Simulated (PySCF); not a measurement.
# C8H9N: results and run times by method

C8H9N (SMILES C#CC1(C#N)CCCC1) has 18 atoms, and is taken here as neutral and with spin multiplicity 1. An NMR calculation at the PBE0/pcSseg-1 level (198 basis functions) needed 54 s in PySCF, on 1 thread of an Arm Neoverse N1.

Neighbour distances: C–N 1.14 Å, C–C 1.20 to 1.56 Å, C–H 1.05 to 1.09 Å. NMR calculations, computed with PySCF 2.14.0 (with in-house routines). Settings: density fitting. Each run used 1 thread of an Arm Neoverse N1.

| Method | Basis | Mean C shielding (ppm) | Mean H shielding (ppm) | HOMO–LUMO gap (eV) | Wall time | Notes |
| --- | --- | --- | --- | --- | --- | --- |
| BLYP | MINI (54 functions) | 170.2 | 28.20 | 6.73 | 16 s |  |
| PBE0 | pcSseg-1 (198 functions) | 126.6 | 29.62 | 8.49 | 54 s | also field gradients |

No cost ratio is given, since the runs differ in settings.

Each time is the wall time of a single run on a host shared with other jobs, which makes it rough. The results hold for the settings shown, and need not be converged.
